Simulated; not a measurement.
# How long does HSE06 take for CdGa31As32?

The system is a supercell of composition CdGa31As32 with a charge of −1 per cell. A run at the HSE06 level (64 atoms, 1×1×1 shifted k mesh) took 40 s, on one NVIDIA GB200 GPU and 8 threads of an Arm Neoverse V2. Every run below took under a minute.

Cell: 64 atoms, edges of 11.320 Å, angles of 90°, 22.67 Å³ per atom. Single points with forces, populations and analysis of states, computed with an electronic-structure code. Settings: a 1×1×1 shifted k mesh; no spin polarisation; symmetry off. Each one ran with one NVIDIA GB200 GPU and 8 threads of an Arm Neoverse V2.

| Method | Basis | Gap (eV) | Largest force (eV/Å) | Wall time |
| --- | --- | --- | --- | --- |
| r²SCAN | PAW, 500 eV | 1.65 | 0.165 | 5.0 s |
| HSE06 | PAW, 420 eV | – | 0.144 | 40 s |

No cost ratio is given, since the runs differ in settings. At one k point in this cell, the results of HSE06 may be off.

The HSE06 run was launched with `dft run in.yaml --threads 8 --pin off --max-ram 118750MiB --runs-dir r --events-out ev --progress --plain --backend cuda --devices 0, --max-vram 170GiB`.

Times are wall-clock times, each measured once on a host shared with other jobs, which makes it rough. Other jobs may have used the GPU too. The program was a development build of December 2026, and later builds may differ in speed. Gaps lie between the cell's highest filled and lowest empty level on the k mesh. Results belong to these settings; their convergence is not shown here.
